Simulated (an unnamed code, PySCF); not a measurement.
# What KT3 cost for C3H3BrF2

C3H3BrF2 (SMILES C=CC(F)(F)Br) has 9 atoms, and is taken here as neutral and with spin multiplicity 1.

Neighbour distances: C–Br 1.97 Å, C–F 1.33 to 1.34 Å, C–C 1.32 to 1.49 Å, C–H 1.08 Å. NMR calculations, computed with PySCF 2.14.0 (with in-house routines). Settings: pcSseg-2 (285 functions); density fitting. Each one ran with 1 thread of an Arm Neoverse N1.

| Method | Mean C shielding (ppm) | Mean H shielding (ppm) | HOMO–LUMO gap (eV) | Wall time | Notes |
| --- | --- | --- | --- | --- | --- |
| KT3 | 51.5 | 25.83 | 4.80 | 76 s |  |
| B97-2 | 48.1 | 25.63 | 6.61 | 65 s |  |
| PBE0 | 46.3 | 25.46 | 6.93 | 76 s | also field gradients |
| ωB97X-D | 46.0 | 25.55 | 10.58 | 89 s |  |

At the same numerical settings on the same kind of machine, ωB97X-D took about 1.2 times as long as KT3. No ratio to KT3 is drawn for PBE0, since the runs differ in settings.

Another geometry was used too. Neighbour distances: C–Br 1.99 Å, C–F 1.34 Å, C–C 1.33 to 1.49 Å, C–H 1.09 Å. Single points, computed with the unnamed code. Each run used 2 threads of an Intel Xeon.

| Method | Basis | Energy (hartree) | Correlation energy (hartree) | Notes |
| --- | --- | --- | --- | --- |
| MP2 | def2-TZVPP (245 functions) | −2887.99852 | −1.25329 | 14 frozen orbitals |
| CCSD(T) | def2-SVP (117 functions) | −2887.10110 | −1.05389 | 14 frozen orbitals |

Another geometry was used too. Neighbour distances: C–Br 2.00 Å, C–F 1.34 Å, C–C 1.32 to 1.49 Å, C–H 1.08 Å. Single point, computed with the unnamed code. Settings: def2-SVP (117 functions); no search from other starts. r²SCAN-D4 result: energy −2889.22561 hartree.

The CCSD(T)/def2-SVP run was launched with `dft run input.yaml --threads 2 --pin off --max-ram 4350MiB --events-out events.jsonl --progress --plain --runs-dir runs`.

Each time is the wall time of a single run on a host shared with other jobs, which makes it rough. The unnamed code was a development build of December 2026. The results hold for the settings shown, and need not be converged.
